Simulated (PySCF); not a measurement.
# C4H3FN2Se at 2 levels of theory: results, times and hardware

C4H3FN2Se (SMILES Fc1cnc([SeH])nc1) has 11 atoms, and is taken here as neutral and with spin multiplicity 1. A run at the PBE0/def2-SVP level (145 basis functions) needed 8.1 s in PySCF, on 1 thread of an Intel Xeon Platinum 8488C (Sapphire Rapids). Every run below took under a minute.

Neighbour distances include: C–Se 1.87 Å, C–F 1.34 Å, C–N 1.32 to 1.33 Å, C–C 1.39 Å. Single point, run with PySCF 2.14.0 (with in-house routines). Settings: def2-SVP (145 functions); density fitting; continuum solvent, acetonitrile. PBE0 took 8.1 s on 1 thread of an Intel Xeon Platinum 8488C (Sapphire Rapids). Result: energy −2763.87358 hartree, HOMO–LUMO gap 5.23 eV, dipole 1.85 D.

The geometry is the same as above. NMR calculation, computed with PySCF 2.14.0 (with in-house routines). Settings: pcSseg-1 (175 functions); density fitting; continuum solvent, acetonitrile. KT3 took 17 s on 1 thread of an Intel Xeon Platinum 8488C (Sapphire Rapids). Result: mean C shielding 34.3 ppm, mean H shielding 24.61 ppm, HOMO–LUMO gap 3.36 eV.

Times are wall-clock times, each measured once on a shared host, where other jobs can slow it. Results belong to these settings; their convergence is not shown here.
